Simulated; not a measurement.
# SnGeH6O2 at 2 levels of theory: results, times and hardware

SnGeH6O2 (SMILES O.[H][O+]=[Ge-][Sn]([H])([H])[H]) has 10 atoms, and is taken here as neutral and with spin multiplicity 1. A run at the r²SCAN-D4/def2-SVP level (116 basis functions) finished in 2.5 s, on 2 threads of an Arm Neoverse V1. Every run below took under ten seconds.

Neighbour distances: Sn–Ge 2.87 Å, Ge–O 1.72 Å, Sn–H 1.73 to 1.80 Å, O–H 0.96 to 0.97 Å. No bond of normal length joins SnGeH4O and H2O, which come within 2.11 Å. Single points, computed with an electronic-structure code. Each run used 2 threads of an Arm Neoverse V1.

| Method | Basis | Energy (hartree) | Wall time | Notes |
| --- | --- | --- | --- | --- |
| r²SCAN-D4 | def2-SVP (116 functions) | −2444.95488 | 2.5 s | no search from other starts; core potential |
| HF | STO-3G (61 functions) | −8166.13303 | 0.73 s |  |

No ratio is drawn from the two times, since the runs differ in settings.

The r²SCAN-D4/def2-SVP run was launched with `dft run input.yaml --threads 2 --pin off --max-ram 4350MiB --events-out events.jsonl --progress --plain --runs-dir runs`.

Each time is the wall time of a single run on a host shared with other jobs, which makes it rough. The program was a development build of December 2026, and later builds may differ in speed. Unless noted, its times include a search for a lower state from other starts. Results belong to these settings; their convergence is not shown here.
